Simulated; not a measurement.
# How long does PBE0 take for CH7ClSi3?

CH7ClSi3 (SMILES Cl[SiH]1C[SiH2][SiH2]1) has 12 atoms, and is taken here as neutral and with spin multiplicity 3, which need not be its ground state. A run at the PBE0/def2-SVPD level (175 basis functions) finished in 46 s, on 2 threads of an Intel Xeon at 2.5 GHz (Skylake/Cascade Lake). Every run below took under a minute.

Neighbour distances include: Si–Cl 2.10 Å, Si–Si 2.36 to 2.37 Å, Si–C 1.90 to 1.92 Å, Si–H 1.49 Å. Single point, computed with an electronic-structure code. Settings: def2-SVPD (175 functions); unrestricted. PBE0 took 46 s on 2 threads of an Intel Xeon at 2.5 GHz (Skylake/Cascade Lake). Result: energy −1369.87216 hartree.

Another geometry was used too. Neighbour distances include: Si–Cl 2.04 Å, Si–Si 2.34 to 2.35 Å, Si–C 1.93 Å, Si–H 1.47 Å. Single point, run with an electronic-structure code. Settings: def2-SVP (121 functions); unrestricted; no search from other starts. r²SCAN-D4 took 10 s on 2 threads of an Intel Xeon at 2.5 GHz (Skylake/Cascade Lake). Result: energy −1370.28929 hartree.

The PBE0/def2-SVPD run was launched with `dft run input.yaml --threads 2 --pin off --max-ram 4350MiB --events-out events.jsonl --progress --plain --runs-dir runs`.

Times are wall-clock times, each measured once on a shared host, where other jobs can slow it. The times of the program are those of a development build of December 2026. Unless noted, its times include a search for a lower state from other starts. Results belong to these settings; their convergence is not shown here.
